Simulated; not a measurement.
The cost of calculations on CH10NSi2

CH10NSi2 (SMILES C[NH2+][SiH2][SiH3]) has 14 atoms, and is taken here with a charge of +1 and with spin multiplicity 1. A run at the r²SCAN-D4/def2-SVP level (114 basis functions) needed 1.4 s, on 2 threads of an Intel Xeon Platinum 8488C (Sapphire Rapids). Every run below took under ten seconds.

Neighbour distances include: Si–Si 2.35 Å, Si–N 1.96 Å, C–N 1.47 Å, Si–H 1.46 to 1.47 Å. Single points, run with an electronic-structure code. Each one ran with 2 threads of an Intel Xeon Platinum 8488C (Sapphire Rapids).

Method     Basis                     Energy (hartree)  Wall time  Notes
r²SCAN-D4  def2-SVP (114 functions)  −677.24729        1.4 s      no search from other starts
HF         STO-3G (38 functions)     −668.07555        0.16 s

No ratio is drawn from the two times, since the runs differ in settings.

The r²SCAN-D4/def2-SVP run was launched with:
    dft run input.yaml --threads 2 --pin off --max-ram 4350MiB --events-out events.jsonl --progress --plain --runs-dir runs

Times are wall-clock times, each measured once on a shared host, where other jobs can slow it. The times of the program are those of a development build of December 2026. Unless noted, its times include a search for a lower state from other starts. The results hold for the settings shown, and need not be converged.
